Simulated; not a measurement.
# The cost of calculations on Si2H2O5

The system is a crystal of composition Si2H2O5. A run at the r²SCAN level (18 atoms, 5×5×4 k mesh) finished in 2.4 min, on 1 thread of an Arm Neoverse V1. Every run below took under five minutes.

Cell: 18 atoms, space group C2, edges of 8.752, 8.752 and 5.955 Å, angles of 109.5°, 109.5° and 34.6°, 13.49 Å³ per atom. Single points with forces, stress, populations and field gradients, run with an electronic-structure code. Settings: a 5×5×4 k mesh; no spin polarisation. Hardware for each run: 1 thread of an Arm Neoverse V1.
- PBE (plane waves to 420 eV with PAW; also fields on a grid): 73 s; gap 5.44 eV, pressure 0.2 GPa, largest force 0.220 eV/Å
- r²SCAN (plane waves to 500 eV with PAW): 2.4 min; gap 6.02 eV, pressure −3.6 GPa, largest force 0.534 eV/Å

No cost ratio is given, since the runs differ in settings.

The r²SCAN run was launched with `dft run input.yaml --threads 1 --pin off --max-ram 2560MiB --backend cpu --events-out ev --progress --plain --runs-dir out`.

Times are wall-clock times, each measured once on a host shared with other jobs, which makes it rough. The times of the program are those of a development build of December 2026. Gaps are read on the k mesh, which can miss the band edges. The results hold for the settings shown, and need not be converged.
